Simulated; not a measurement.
C2O3: results and run times by method

C2O3 (SMILES O=C=O.[C-]#[O+]) has 5 atoms, and is taken here as neutral and with spin multiplicity 1. A run at the CCSD(T)/def2-TZVPPD level (194 basis functions) took 36 s, on 4 threads of an Arm Neoverse V1. Every run below took under a minute.

Neighbour distances: C–O 1.12 to 1.16 Å. No bond of normal length joins CO2 and CO, which come within 3.13 Å. Single points, run with an electronic-structure code. Hardware for each run: 4 threads of an Arm Neoverse V1.

Method     Basis                        Energy (hartree)  Correlation energy (hartree)  HOMO–LUMO gap (eV)  Wall time  Notes
PBE-D4     def2-TZVPPD (194 functions)  −301.71664        –                             –                   0.90 s
revPBE-D4  def2-TZVPPD (194 functions)  −301.96094        –                             –                   0.95 s
B97M-V     def2-TZVPPD (194 functions)  −301.96920        –                             –                   3.2 s
r²SCAN-D4  def2-TZVPPD (194 functions)  −301.88052        –                             –                   1.8 s
HF         STO-3G (25 functions)        −296.28873        –                             –                   0.10 s
HSE06-D4   def2-TZVPPD (194 functions)  −301.68752        –                             –                   1.5 s
PBE0-D4    def2-TZVPPD (194 functions)  −301.70105        –                             9.84                1.4 s
ωB97M-V    def2-TZVPPD (194 functions)  −301.96459        –                             –                   3.4 s
B2PLYP     def2-TZVPPD (194 functions)  −301.84259        –                             –                   2.5 s      5 frozen orbitals
MP2        def2-QZVPPD (324 functions)  −301.54015        −1.02379                      –                   5.5 s      5 frozen orbitals
CCSD(T)    def2-TZVPPD (194 functions)  −301.49897        −0.99492                      –                   36 s       5 frozen orbitals

On like hardware and at like settings, ωB97M-V/def2-TZVPPD took about 1.1 times as long as B97M-V/def2-TZVPPD, B2PLYP/def2-TZVPPD about 0.78 times and CCSD(T)/def2-TZVPPD about 11 times. A ratio under one can come from fewer iterations or a quieter host. No ratio to B97M-V/def2-TZVPPD is drawn for MP2/def2-QZVPPD, since the runs differ in settings.

Neighbour distances at the start: C–O 1.14 to 1.18 Å. No bond of normal length joins CO2 and CO, which come within 3.16 Å. Geometry optimisations, computed with an electronic-structure code.

Method     Basis                       Energy (hartree)  Dipole (D)  Wall time  Hardware
PBE-D4     def2-SVP (70 functions)     −301.36012        0.42        5.1 s      2 threads, Intel Xeon Platinum 8259CL (Cascade Lake)
r²SCAN-D4  def2-TZVPP (155 functions)  −301.88016        0.34        37 s       4 threads, Arm Neoverse V2
B3LYP-D4   def2-TZVPP (155 functions)  −302.03651        0.27        31 s       4 threads, Arm Neoverse V2

No ratio to PBE-D4/def2-SVP is drawn for r²SCAN-D4/def2-TZVPP or B3LYP-D4/def2-TZVPP, since the runs differ in hardware and settings.

The CCSD(T)/def2-TZVPPD run was launched with:
    dft run in.yaml --threads 4 --pin off --events-out ev --progress --plain --max-ram 9574MiB

Each time is the wall time of a single run on a host shared with other jobs, which makes it rough. The program was a development build of December 2026, and later builds may differ in speed. Unless noted, its times include a search for a lower state from other starts. The results hold for the settings shown, and need not be converged.
